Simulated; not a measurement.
Al7As7H20: results and run times by method

Al7As7H20 has 34 atoms, and is taken here as neutral and with spin multiplicity 3, which need not be its ground state. A run at the PBE0-D4/def2-TZVP level (715 basis functions) needed 48 s, on one NVIDIA H100 GPU and 2 threads of an AMD EPYC 7R13 (Zen 3). Every run below took under a minute.

Neighbour distances: Al–As 2.46 to 2.57 Å, As–H 1.53 Å, Al–H 1.60 to 1.61 Å. Single points, run with an electronic-structure code. Settings: def2-TZVP (715 functions); unrestricted; no search from other starts; density fitting. Hardware for each run: one NVIDIA H100 GPU and 2 threads of an AMD EPYC 7R13 (Zen 3).

Method   Energy (hartree)  Wall time  Notes
PBE-D4   −17357.12401      36 s       started from an earlier run
PBE0-D4  −17357.75343      48 s

No ratio is drawn from the two times, since the runs differ in settings.

Another geometry was used too. Neighbour distances: Al–As 2.39 to 2.62 Å, As–H 1.44 to 1.59 Å, Al–H 1.54 to 1.68 Å. The geometry need not be a minimum. Single point with forces, computed with an electronic-structure code. Settings: def2-mTZVP (466 functions); restricted open-shell; no search from other starts; density fitting. r²SCAN-D3(BJ) took 40 s on one NVIDIA H100 GPU and 2 threads of an AMD EPYC 7R13 (Zen 3). Result: energy −17360.09145 hartree, dipole 5.96 D.

The PBE0-D4/def2-TZVP run was launched with:
    dft run in.yaml --threads 2 --pin off --events-out ev --progress --plain --max-ram 32768MiB --backend cuda --devices 0, --max-vram 18GiB

Each time is the wall time of a single run on a shared host, where other jobs can slow it. Other jobs may have used the GPU too. The program was a development build of December 2026, and later builds may differ in speed. Results belong to these settings; their convergence is not shown here.
